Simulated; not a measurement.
# Timings for ZrTa7O19: PBEsol, HSE06 and more

The system is a supercell of composition ZrTa7O19. A run at the HSE06 level (27 atoms, 1×1×1 shifted k mesh) took 1.7 min, on 8 threads of an Arm Neoverse V2, building on an earlier run. Every run below took under five minutes.

Cell: 27 atoms, edges of 12.505, 6.727 and 13.272 Å, angles of 68.6°, 30.1° and 81.3°, 18.07 Å³ per atom. Single points with forces, computed with an electronic-structure code. Settings: a 1×1×1 shifted k mesh; spin-polarised; total moment held. Each one ran with 8 threads of an Arm Neoverse V2.
- PBEsol (plane waves to 550 eV with PAW (an earlier set)): 8.8 s; gap 0.76 eV, largest force 0.019 eV/Å, net moment 1.00 μB
- r²SCAN (plane waves to 500 eV with PAW (an earlier set)): 21 s; gap 1.14 eV, largest force 0.431 eV/Å, net moment 1.00 μB
- HSE06 (plane waves to 420 eV with PAW (an earlier set); started from an earlier run; also populations, field gradients and analysis of states): 1.7 min; gap 1.62 eV, largest force 0.614 eV/Å, net moment 1.00 μB

No ratio to PBEsol is drawn for r²SCAN or HSE06, since the runs differ in settings.

The HSE06 run was launched with `dft run input.yaml --threads 8 --pin off --max-ram 19783MiB --backend cpu --events-out ev --progress --plain --runs-dir out`.

Times are wall-clock times, each measured once on a host shared with other jobs, which makes it rough. The times of the program are those of a development build of December 2026. With spin, its times can include a search for a lower state. Gaps lie between the cell's highest filled and lowest empty level on the k mesh. The 1×1×1 mesh is coarse, and a denser one would cost more. Results belong to these settings; their convergence is not shown here.
